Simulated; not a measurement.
# SiH4SF2 at 12 levels of theory: results, times and hardware

SiH4SF2 has 8 atoms, and is taken here as neutral and with spin multiplicity 1. A run at the CCSD(T)/def2-TZVPP level (202 basis functions) needed 48 s, on 4 threads of an Arm Neoverse V2. Every run below took under a minute.

Neighbour distances: Si–F 1.59 Å, S–H 1.34 Å, Si–H 1.47 Å. No bond of normal length joins SiH2F2 and H2S, which come within 3.13 Å. The geometry need not be a minimum. Single points, computed with an electronic-structure code. Each run used 4 threads of an Arm Neoverse V2.

| Method | Basis | Energy (hartree) | Correlation energy (hartree) | HOMO–LUMO gap (eV) | Wall time | Notes |
| --- | --- | --- | --- | --- | --- | --- |
| BLYP-D4 | def2-TZVPP (202 functions) | −890.00074 | – | – | 1.2 s |  |
| PBE-D4 | def2-TZVPP (202 functions) | −889.49708 | – | – | 1.2 s |  |
| B97M-V | def2-TZVPP (202 functions) | −889.76692 | – | – | 5.5 s |  |
| r²SCAN-D4 | def2-TZVPP (202 functions) | −889.87969 | – | – | 2.6 s |  |
| HF | STO-3G (32 functions) | −877.18029 | – | – | 0.10 s |  |
| B3LYP-D4 | def2-TZVPP (202 functions) | −890.06973 | – | – | 1.5 s |  |
| PBE0-D4 | def2-TZVPP (202 functions) | −889.56155 | – | 8.17 | 1.8 s |  |
| ωB97M-V | def2-TZVPP (202 functions) | −889.91596 | – | – | 5.0 s |  |
| B2PLYP | def2-TZVPP (202 functions) | −889.66515 | – | – | 2.9 s | 12 frozen orbitals |
| MP2 | def2-QZVPP (374 functions) | −888.84673 | −0.89387 | – | 9.5 s | 12 frozen orbitals |
| RPA@PBE | def2-TZVPP (202 functions) | −889.18655 | −1.32115 | – | 2.7 s | 12 frozen orbitals |
| CCSD(T) | def2-TZVPP (202 functions) | −888.80376 | −0.88180 | – | 48 s | 12 frozen orbitals |

At the same numerical settings on the same kind of machine, B2PLYP/def2-TZVPP took about 2.4 times as long as PBE-D4/def2-TZVPP, RPA@PBE/def2-TZVPP about 2.2 times and CCSD(T)/def2-TZVPP about 40 times. No ratio to PBE-D4/def2-TZVPP is drawn for MP2/def2-QZVPP, since the runs differ in settings.

The CCSD(T)/def2-TZVPP run was launched with `dft run in.yaml --threads 4 --pin off --events-out ev --progress --plain --max-ram 9574MiB`.

Each time is the wall time of a single run on a shared host, where other jobs can slow it. The times of the program are those of a development build of December 2026. Unless noted, its times include a search for a lower state from other starts. Results belong to these settings; their convergence is not shown here.
